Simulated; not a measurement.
LiNH2 at 2 levels of theory: results, times and hardware

The system is a crystal of composition LiNH2. A run at the r²SCAN level (16 atoms, 5×8×5 k mesh) needed 65 s, on 1 thread of an Arm Neoverse V1. Every run below took under five minutes.

Cell: 16 atoms, space group Pna2_1, edges of 6.525, 3.410 and 5.812 Å, angles of 90°, 8.08 Å³ per atom. Single points with forces, stress, populations and field gradients, computed with an electronic-structure code. Settings: a 5×8×5 k mesh; no spin polarisation. Each one ran with 1 thread of an Arm Neoverse V1.

Method  Basis        Gap (eV)  Pressure (GPa)  Largest force (eV/Å)  Wall time  Notes
PBE     PAW, 420 eV  2.93      −0.1            0.136                 25 s
r²SCAN  PAW, 500 eV  3.40      −2.2            0.416                 65 s       also fields on a grid

No ratio is drawn from the two times, since the runs differ in settings.

The r²SCAN run was launched with:
    dft run input.yaml --threads 1 --pin off --max-ram 2560MiB --backend cpu --events-out ev --progress --plain --runs-dir out

Times are wall-clock times, each measured once on a host shared with other jobs, which makes it rough. The times of the program are those of a development build of December 2026. Gaps are read on the k mesh, which can miss the band edges. The results hold for the settings shown, and need not be converged.
